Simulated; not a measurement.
# The cost of calculations on Si3

Si3 has 3 atoms, and is taken here with a charge of −1 and with spin multiplicity 4, which need not be its ground state. A run at the CCSD(T)/def2-TZVPPD level (144 basis functions) needed 11 s, on 4 threads of an Arm Neoverse V2, building on an earlier run. Every run below took under a minute.

Neighbour distances: Si–Si 2.28 to 2.51 Å. Single points, computed with an electronic-structure code. Settings: unrestricted; no search from other starts; started from an earlier run. Each one ran with 4 threads of an Arm Neoverse V2.

| Method | Basis | Energy (hartree) | Correlation energy (hartree) | Wall time | Notes |
| --- | --- | --- | --- | --- | --- |
| PBE-D4 | def2-TZVPD (129 functions) | −867.99366 | – | 1.7 s |  |
| B97M-V | def2-TZVPD (129 functions) | −868.19530 | – | 6.0 s |  |
| r²SCAN-D4 | def2-TZVPD (129 functions) | −868.34013 | – | 4.7 s |  |
| HF | def2-TZVPD (129 functions) | −866.71357 | – | 2.7 s |  |
| B3LYP-D4 | def2-TZVPD (129 functions) | −868.47284 | – | 4.7 s |  |
| LC-ωPBE | def2-TZVPD (129 functions) | −868.09290 | – | 4.6 s |  |
| ωB97X-V | def2-TZVPD (129 functions) | −868.24471 | – | 14 s |  |
| MP2 | def2-TZVPD (129 functions) | −867.00004 | −0.28646 | 3.2 s | 15 frozen orbitals |
| RPA@PBE | def2-TZVPD (129 functions) | −867.22416 | −0.55542 | 2.1 s | 15 frozen orbitals |
| CCSD(T) | def2-TZVPPD (144 functions) | −867.07068 | −0.35693 | 11 s | 15 frozen orbitals |

No ratio to PBE-D4/def2-TZVPD is drawn for the higher levels, because of different settings or a start from an earlier run. The highest filled level lies above zero in at least one run, where the extra charge is then held only by the finite basis. ⟨S²⟩ of the unrestricted determinant reaches 4.14, against 3.75 for a pure spin state. The T1 diagnostic reaches 0.060, so coupled cluster is less dependable here than usual.

The CCSD(T)/def2-TZVPPD run was launched with `dft run in.yaml --threads 4 --pin off --events-out ev --progress --plain --max-ram 3916MiB`.

Each time is the wall time of a single run on a shared host, where other jobs can slow it. The program was a development build of December 2026, and later builds may differ in speed. Results belong to these settings; their convergence is not shown here.
